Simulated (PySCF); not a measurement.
# How long does PBE0 take for C5H8F2O?

C5H8F2O (SMILES CC(C)C(F)(F)C=O) has 16 atoms, and is taken here as neutral and with spin multiplicity 1. An NMR calculation at the PBE0/pcSseg-1 level (176 basis functions) finished in 27 s in PySCF, on 1 thread of an Intel Xeon Platinum 8488C (Sapphire Rapids).

Neighbour distances: C–F 1.36 Å, C–O 1.19 Å, C–C 1.53 to 1.54 Å, C–H 1.09 to 1.10 Å. NMR calculations with field gradients, computed with PySCF 2.14.0 (with in-house routines). Settings: density fitting.

| Method | Basis | Mean C shielding (ppm) | Mean H shielding (ppm) | HOMO–LUMO gap (eV) | Wall time | Hardware | Notes |
| --- | --- | --- | --- | --- | --- | --- | --- |
| BLYP | 6-31G* (128 functions) | 112.1 | 30.07 | 3.63 | 40 s | 1 thread, Arm Neoverse N1 | also a triplet excitation |
| PBE0 | pcSseg-1 (176 functions) | 106.3 | 29.32 | 6.37 | 27 s | 1 thread, Intel Xeon Platinum 8488C (Sapphire Rapids) |  |

No ratio is drawn from the two times, since the runs differ in hardware and settings.

Each time is the wall time of a single run on a host shared with other jobs, which makes it rough. The results hold for the settings shown, and need not be converged.
